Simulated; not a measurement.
CH4AlBNa: results and run times by method

CH4AlBNa has 8 atoms, and is taken here as neutral and with spin multiplicity 2. A run at the CCSD(T)/def2-SVP level (81 basis functions) took 17 s, on 1 thread of an Arm Neoverse V1. Every run below took under a minute.

Neighbour distances include: Na–Al 2.92 Å, Al–C 1.90 Å, Na–C 2.49 Å, Na–B 2.59 Å. Single points, run with an electronic-structure code. Settings: unrestricted. Hardware for each run: 1 thread of an Arm Neoverse V1.

Method   Basis                       Energy (hartree)  Correlation energy (hartree)  Dipole (D)  Wall time  Notes
PBE0     def2-TZVPD (188 functions)  −469.76560        –                             6.11        19 s       also forces
MP2      def2-TZVPP (192 functions)  −469.16372        −0.52300                      –           13 s       8 frozen orbitals
CCSD(T)  def2-SVP (81 functions)     −468.76998        −0.34357                      –           17 s       8 frozen orbitals

No ratio to PBE0/def2-TZVPD is drawn for MP2/def2-TZVPP or CCSD(T)/def2-SVP, since the runs differ in settings.

The CCSD(T)/def2-SVP run was launched with:
    dft run input.yaml --threads 1 --pin off --max-ram 2610MiB --events-out events.jsonl --progress --plain --runs-dir runs

Times are wall-clock times, each measured once on a shared host, where other jobs can slow it. The times of the program are those of a development build of December 2026. Unless noted, its times include a search for a lower state from other starts. Results belong to these settings; their convergence is not shown here.
